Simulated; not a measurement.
# C2H3Ge: results and run times by method

C2H3Ge (SMILES C[C]#[Ge]) has 6 atoms, and is taken here as neutral and with spin multiplicity 2. A run at the CCSD(T)/def2-SVP level (75 basis functions) finished in 15 s, on 1 thread of an Arm Neoverse V2. Every run below took under a minute.

Neighbour distances: Ge–C 1.79 Å, C–C 1.46 Å, C–H 1.11 to 1.12 Å. Single points, computed with an electronic-structure code. Settings: unrestricted. Each run used 1 thread of an Arm Neoverse V2.

| Method | Basis | Energy (hartree) | Correlation energy (hartree) | Wall time | Notes |
| --- | --- | --- | --- | --- | --- |
| MP2 | def2-TZVPP (152 functions) | −2153.28347 | −0.50545 | 25 s | 11 frozen orbitals |
| CCSD(T) | def2-SVP (75 functions) | −2152.92540 | −0.49634 | 15 s | 11 frozen orbitals |

No cost ratio is given, since the runs differ in settings. ⟨S²⟩ of the unrestricted determinant reaches 1.27, against 0.75 for a pure spin state. The T1 diagnostic reaches 0.054, so coupled cluster is less dependable here than usual.

Another geometry was used too. Neighbour distances: Ge–C 1.77 Å, C–C 1.46 Å, C–H 1.09 Å. Single point, run with an electronic-structure code. Settings: def2-SVP (75 functions); unrestricted; no search from other starts. r²SCAN-D4 took 27 s on 1 thread of an Arm Neoverse V2. Result: energy −2154.53204 hartree.

The CCSD(T)/def2-SVP run was launched with `dft run input.yaml --threads 1 --pin off --max-ram 2610MiB --events-out events.jsonl --progress --plain --runs-dir runs`.

Each time is the wall time of a single run on a shared host, where other jobs can slow it. The program was a development build of December 2026, and later builds may differ in speed. Unless noted, its times include a search for a lower state from other starts. Results belong to these settings; their convergence is not shown here.
